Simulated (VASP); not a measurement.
# How long does r²SCAN take for GaP?

The system is a crystal of composition GaP. A run at the r²SCAN level (2 atoms, 8×8×8 k mesh) finished in 24 s in VASP, with 1 MPI rank on an Intel Xeon Platinum 8488C (Sapphire Rapids). Every run below took under a minute.

Cell: 2 atoms, space group Pm-3m, edges of 3.186 Å, angles of 90°, 16.18 Å³ per atom. Single points, run with VASP 6.6.1. Settings: an 8×8×8 k mesh; no spin polarisation.
- PBE (plane waves to 520 eV with PAW (Ga_d, P)): 17 s with 1 MPI rank on an AMD EPYC 7R43 (Zen 3); no gap, pressure 2.1 GPa
- PBEsol (plane waves to 500 eV with PAW (Ga_d, P)): 8.5 s with 1 MPI rank on an AMD EPYC 7R43 (Zen 3); no gap, pressure −1.8 GPa
- r²SCAN (plane waves to 520 eV with PAW (Ga_d, P); also fields on a grid): 24 s with 1 MPI rank on an Intel Xeon Platinum 8488C (Sapphire Rapids); no gap, pressure −0.2 GPa

No ratio to PBE is drawn for r²SCAN, since the runs differ in hardware and settings. The time of r²SCAN includes a first step with PBE, which took 5.6 s.

Each step of the r²SCAN run was launched with `mpirun -np 1 vasp_std > vasp.out`.

Each time is the wall time of a single run on a shared host, where other jobs can slow it. The results hold for the settings shown, and need not be converged.
